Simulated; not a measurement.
# Timings for Ga6: PBE, RPA@PBE and more

Ga6 has 6 atoms, and is taken here as neutral and with spin multiplicity 1. A run at the RPA@PBE/def2-TZVP level (288 basis functions) needed 17 s, on 4 threads of an Arm Neoverse V2, building on an earlier run. Every run below took under a minute.

Neighbour distances: Ga–Ga 2.51 to 2.58 Å. Single points, computed with an electronic-structure code. Settings: no search from other starts. Each one ran with 4 threads of an Arm Neoverse V2.

| Method | Basis | Energy (hartree) | Correlation energy (hartree) | HOMO–LUMO gap (eV) | Wall time | Notes |
| --- | --- | --- | --- | --- | --- | --- |
| BLYP-D4 | def2-TZVP (288 functions) | −11549.69851 | – | 0.63 | 7.0 s | started from an earlier run |
| PBE-D4 | def2-TZVP (288 functions) | −11547.51661 | – | 0.67 | 6.5 s | started from an earlier run |
| r²SCAN-D4 | def2-TZVP (288 functions) | −11549.15442 | – | 0.83 | 17 s | started from an earlier run |
| HF | 6-31G (162 functions) | −11537.48963 | – | 5.12 | 6.5 s |  |
| B3LYP-D4 | 6-31G (162 functions) | −11547.43491 | – | 1.56 | 7.0 s |  |
| PBE0-D4 | def2-TZVP (288 functions) | −11547.71043 | – | 1.86 | 26 s | started from an earlier run |
| MP2 | def2-TZVP (288 functions) | −11540.86791 | −1.39482 | – | 26 s | 54 frozen orbitals; started from an earlier run |
| RPA@PBE | def2-TZVP (288 functions) | −11541.29978 | −1.96859 | – | 17 s | 54 frozen orbitals; started from an earlier run |

At the same numerical settings on the same kind of machine, B3LYP-D4/6-31G took about 1.1 times as long as HF/6-31G. No ratio to HF/6-31G is drawn for PBE0-D4/def2-TZVP, MP2/def2-TZVP or RPA@PBE/def2-TZVP, since the runs differ in settings.

The RPA@PBE/def2-TZVP run was launched with `dft run in.yaml --threads 4 --pin off --events-out ev --progress --plain --max-ram 4787MiB`.

Times are wall-clock times, each measured once on a host shared with other jobs, which makes it rough. The program was a development build of December 2026, and later builds may differ in speed. The results hold for the settings shown, and need not be converged.
